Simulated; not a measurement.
# How long does CCSD(T) take for C2H7Ge?

C2H7Ge (SMILES [CH3][GeH+][CH3]) has 10 atoms, and is taken here with a charge of +1 and with spin multiplicity 1. A run at the CCSD(T)/def2-TZVP level (152 basis functions) took 27 s, on 2 threads of an Arm Neoverse V1. Every run below took under a minute.

Neighbour distances: Ge–C 1.90 Å, Ge–H 1.53 Å, C–H 1.10 Å. Single points, computed with an electronic-structure code. Hardware for each run: 2 threads of an Arm Neoverse V1.
- PBE0 (def2-TZVPD, 191 functions; also forces): 5.1 s; energy −2156.80964 hartree, HOMO–LUMO gap 6.65 eV
- CCSD(T) (def2-TZVP, 152 functions; 11 frozen orbitals): 27 s; energy −2155.57663 hartree, correlation energy −0.62725 hartree

No cost ratio is given, since the runs differ in settings.

Another geometry was used too. Neighbour distances: Ge–C 1.97 Å, Ge–H 1.53 Å, C–H 1.09 Å. Single point, computed with an electronic-structure code. Settings: def2-SVP (95 functions); no search from other starts. r²SCAN-D4 took 1.6 s on 2 threads of an Arm Neoverse V1. Result: energy −2156.75670 hartree.

The CCSD(T)/def2-TZVP run was launched with `dft run input.yaml --threads 2 --pin off --max-ram 4350MiB --events-out events.jsonl --progress --plain --runs-dir runs`.

Each time is the wall time of a single run on a shared host, where other jobs can slow it. The times of the program are those of a development build of December 2026. Unless noted, its times include a search for a lower state from other starts. The results hold for the settings shown, and need not be converged.
